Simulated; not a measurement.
# C5B5 at 7 levels of theory: results, times and hardware

C5B5 has 10 atoms, and is taken here with a charge of −1 and with spin multiplicity 1. A run at the CCSD(T)/def2-SVPD level (200 basis functions) needed 30 s, on 4 threads of an Intel Xeon 6975P-C (Granite Rapids), building on an earlier run. Every run below took under a minute.

Neighbour distances: C–C 1.29 to 1.39 Å, B–C 1.36 to 1.79 Å, B–B 1.61 to 1.83 Å. Single points, computed with an electronic-structure code. Settings: no search from other starts; started from an earlier run. Each one ran with 4 threads of an Intel Xeon 6975P-C (Granite Rapids).

| Method | Basis | Energy (hartree) | Correlation energy (hartree) | HOMO–LUMO gap (eV) | Wall time | Notes |
| --- | --- | --- | --- | --- | --- | --- |
| BLYP-D4 | def2-TZVPD (370 functions) | −314.56492 | – | 2.15 | 4.0 s |  |
| revPBE-D4 | def2-TZVPD (370 functions) | −314.61359 | – | 2.19 | 3.9 s |  |
| r²SCAN-D4 | def2-TZVPD (370 functions) | −314.45279 | – | 2.43 | 4.6 s |  |
| PBE0-D4 | def2-TZVPD (370 functions) | −314.23293 | – | 3.72 | 7.5 s |  |
| B2PLYP | def2-TZVPD (370 functions) | −314.35064 | – | – | 12 s | 10 frozen orbitals |
| MP2 | def2-TZVPD (370 functions) | −313.77309 | −1.22834 | – | 15 s | 10 frozen orbitals |
| CCSD(T) | def2-SVPD (200 functions) | −313.36620 | −1.15474 | – | 30 s | 10 frozen orbitals |

No ratio to BLYP-D4/def2-TZVPD is drawn for the higher levels, because of different settings or a start from an earlier run.

The CCSD(T)/def2-SVPD run was launched with `dft run in.yaml --threads 4 --pin off --events-out ev --progress --plain --max-ram 4787MiB`.

Each time is the wall time of a single run on a shared host, where other jobs can slow it. The times of the program are those of a development build of December 2026. Results belong to these settings; their convergence is not shown here.
